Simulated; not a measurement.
# How long does r²SCAN take for CH4Ge2Si?

CH4Ge2Si has 8 atoms, and is taken here as neutral and with spin multiplicity 1. A run at the r²SCAN-D4/def2-SVP level (116 basis functions) needed 2.8 s, on 2 threads of an Intel Xeon Platinum 8259CL (Cascade Lake). Every run below took under ten seconds.

Neighbour distances include: Ge–Ge 2.62 Å, Ge–Si 2.30 to 2.73 Å, Ge–C 2.07 Å, Si–C 1.87 Å. Single points, run with an electronic-structure code. Each run used 2 threads of an Intel Xeon Platinum 8259CL (Cascade Lake).

| Method | Basis | Energy (hartree) | HOMO–LUMO gap (eV) | Wall time | Notes |
| --- | --- | --- | --- | --- | --- |
| r²SCAN-D4 | def2-SVP (116 functions) | −4483.25610 | 1.62 | 2.8 s | no search from other starts |
| HF | STO-3G (54 functions) | −4428.71885 | – | 0.89 s |  |

No cost ratio is given, since the runs differ in settings.

The r²SCAN-D4/def2-SVP run was launched with `dft run input.yaml --threads 2 --pin off --max-ram 4350MiB --events-out events.jsonl --progress --plain --runs-dir runs`.

Each time is the wall time of a single run on a shared host, where other jobs can slow it. The times of the program are those of a development build of December 2026. Unless noted, its times include a search for a lower state from other starts. Results belong to these settings; their convergence is not shown here.
